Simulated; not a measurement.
# How long does r²SCAN take for Cs5Hg19?

The system is a periodic cell of composition Cs5Hg19. A relaxation of cell and atoms at the r²SCAN level (24 atoms, 4×4×4 k mesh) finished in 4.3 min, on 6 threads of an Intel Xeon Platinum 8488C (Sapphire Rapids).

Starting cell: 24 atoms, space group I4/m, edges of 9.944 Å, angles of 107.2°, 107.2° and 114.1°, 31.39 Å³ per atom. Relaxation of cell and atoms, run with an electronic-structure code. Settings: plane waves to 500 eV with PAW (an earlier set); a 4×4×4 k mesh; no spin polarisation. r²SCAN took 4.3 min on 6 threads of an Intel Xeon Platinum 8488C (Sapphire Rapids). Result: relaxed volume 33.53 Å³/atom, no gap.

Starting cell: 24 atoms, space group I4/m, edges of 10.197 Å, angles of 107.4°, 107.4° and 113.8°, 33.87 Å³ per atom. Relaxation of cell and atoms, run with an electronic-structure code. Settings: plane waves to 420 eV with PAW; a 6×6×6 k mesh; no spin polarisation. PBE took 14 min on 8 threads of an Arm Neoverse N1. Result: relaxed volume 36.46 Å³/atom, no gap.

The r²SCAN run was launched with `dft run input.yaml --threads 6 --pin off --max-ram 14336MiB --backend cpu --events-out ev --progress --plain --runs-dir out`.

Times are wall-clock times, each measured once on a shared host, where other jobs can slow it. The times of the program are those of a development build of December 2026. Results belong to these settings; their convergence is not shown here.
